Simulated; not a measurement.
# The cost of calculations on Si3NH11

Si3NH11 has 15 atoms, and is taken here as neutral and with spin multiplicity 1. A geometry optimisation at the PBE0-D4/def2-SVP level (123 basis functions) took 54 s, on 4 threads of an Arm Neoverse V1. Every run below took under a minute.

Neighbour distances at the start include: Si–Si 2.34 to 2.36 Å, Si–N 1.79 Å, Si–H 1.50 Å, N–H 1.01 Å. No bond of normal length joins Si3NH9 and H2, which come within 2.00 Å. Geometry optimisation, run with an electronic-structure code. Settings: def2-SVP (123 functions). PBE0-D4 took 54 s on 4 threads of an Arm Neoverse V1. Result: energy −929.07236 hartree, dipole 1.65 D.

Neighbour distances at the start include: Si–Si 2.37 Å, Si–N 1.79 Å, Si–H 1.51 Å, N–H 1.02 to 1.03 Å. No bond of normal length joins Si3NH9 and H2, which come within 2.16 Å. Geometry optimisation, run with an electronic-structure code. Settings: def2-SVP (123 functions). PBE-D4 took 24 s on 4 threads of an Arm Neoverse V2. Result: energy −928.96841 hartree, dipole 1.40 D.

The PBE0-D4 run was launched with `dft run input.yaml --threads 4 --pin off --max-ram 5120MiB --backend cpu --events-out ev --progress --plain --runs-dir out`.

Each time is the wall time of a single run on a shared host, where other jobs can slow it. The program was a development build of December 2026, and later builds may differ in speed. Unless noted, its times include a search for a lower state from other starts. Results belong to these settings; their convergence is not shown here.
